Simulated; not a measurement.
# Timings for B8H3: PBE, PBE0 and more

B8H3 has 11 atoms, and is taken here with a charge of +1 and with spin multiplicity 1. A run at the PBE0-D4/def2-TZVP level (266 basis functions) took 4.0 s, on 4 threads of an Arm Neoverse V1. Every run below took under a minute.

Neighbour distances: B–B 1.56 to 1.74 Å, B–H 1.19 to 1.20 Å. Single points, computed with an electronic-structure code. Settings: def2-TZVP (266 functions); no search from other starts. Each one ran with 4 threads of an Arm Neoverse V1.
- PBE-D4 (started from an earlier run): 2.9 s; energy −199.89695 hartree, HOMO–LUMO gap 1.03 eV
- PBE0-D4: 4.0 s; energy −199.92118 hartree, HOMO–LUMO gap 2.38 eV
- r²SCANh-D4 (started from an earlier run): 6.5 s; energy −200.06684 hartree, HOMO–LUMO gap 1.66 eV

No ratio to PBE-D4 is drawn for PBE0-D4 or r²SCANh-D4, because of different settings or a start from an earlier run.

The starting geometry is the same as above. Geometry optimisation, run with an electronic-structure code. Settings: def2-SVP (127 functions); no search from other starts. r²SCAN-D4 took 22 s on 4 threads of an Arm Neoverse V1. Result: energy −199.88117 hartree, HOMO–LUMO gap 1.98 eV.

The PBE0-D4/def2-TZVP run was launched with `dft run in.yaml --threads 4 --pin off --events-out ev --progress --plain --max-ram 4787MiB`.

Each time is the wall time of a single run on a host shared with other jobs, which makes it rough. The program was a development build of December 2026, and later builds may differ in speed. Results belong to these settings; their convergence is not shown here.
